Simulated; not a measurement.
# IrCd3: results and run times by method

The system is a crystal of composition IrCd3. A relaxation of cell and atoms at the r²SCAN level (4 atoms, 4×4×4 k mesh) finished in 30 s, on 1 thread of a virtual AMD Turin (Zen 5). Every run below took under five minutes.

Starting cell: 4 atoms, space group Pm-3m, edges of 4.217 Å, angles of 90°, 18.74 Å³ per atom. Relaxations of cell and atoms, computed with an electronic-structure code. Settings: no spin polarisation.

| Method | Basis | k mesh | Relaxed volume (Å³/atom) | Gap (eV) | Wall time | Hardware | Notes |
| --- | --- | --- | --- | --- | --- | --- | --- |
| PBE | PAW, 420 eV | 12×12×12 | 18.58 | none | 75 s | 1 thread, Intel Xeon at 2.7 GHz | also fields on a grid |
| r²SCAN | PAW, 500 eV | 4×4×4 | 18.02 | none | 30 s | 1 thread, virtual AMD Turin (Zen 5) |  |

No cost ratio is given, since the runs differ in hardware and settings.

The r²SCAN run was launched with `dft run input.yaml --threads 1 --pin off --max-ram 3072MiB --backend cpu --events-out ev --progress --plain --runs-dir out`.

Each time is the wall time of a single run on a shared host, where other jobs can slow it. The times of the program are those of a development build of December 2026. Results belong to these settings; their convergence is not shown here.
